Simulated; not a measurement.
# How long does CCSD(T) take for C4H3BrNP?

C4H3BrNP (SMILES Brc1ccpcn1) has 10 atoms, and is taken here as neutral and with spin multiplicity 1. A run at the CCSD(T)/def2-SVP level (135 basis functions) needed 17 s, on 4 threads of an Arm Neoverse V2. Every run below took under a minute.

Neighbour distances include: C–Br 1.91 Å, C–P 1.75 to 1.76 Å, C–N 1.31 to 1.33 Å, C–C 1.39 to 1.41 Å. Single points, run with an electronic-structure code. Each one ran with 4 threads of an Arm Neoverse V2.

| Method | Basis | Energy (hartree) | Correlation energy (hartree) | Wall time | Notes |
| --- | --- | --- | --- | --- | --- |
| MP2 | def2-TZVPP (287 functions) | −3122.11599 | −1.24457 | 6.9 s | 19 frozen orbitals |
| CCSD(T) | def2-SVP (135 functions) | −3121.30015 | −1.09623 | 17 s | 19 frozen orbitals |

No ratio is drawn from the two times, since the runs differ in settings.

Another geometry was used too. Neighbour distances include: C–Br 1.91 Å, C–P 1.74 to 1.75 Å, C–N 1.31 Å, C–C 1.38 to 1.39 Å. Single point, run with an electronic-structure code. Settings: def2-SVP (135 functions); no search from other starts. r²SCAN-D4 took 1.7 s on 4 threads of an Arm Neoverse V2. Result: energy −3123.74695 hartree.

The CCSD(T)/def2-SVP run was launched with `dft run input.yaml --threads 4 --pin off --max-ram 7830MiB --events-out events.jsonl --progress --plain --runs-dir runs`.

Times are wall-clock times, each measured once on a host shared with other jobs, which makes it rough. The program was a development build of December 2026, and later builds may differ in speed. Unless noted, its times include a search for a lower state from other starts. The results hold for the settings shown, and need not be converged.
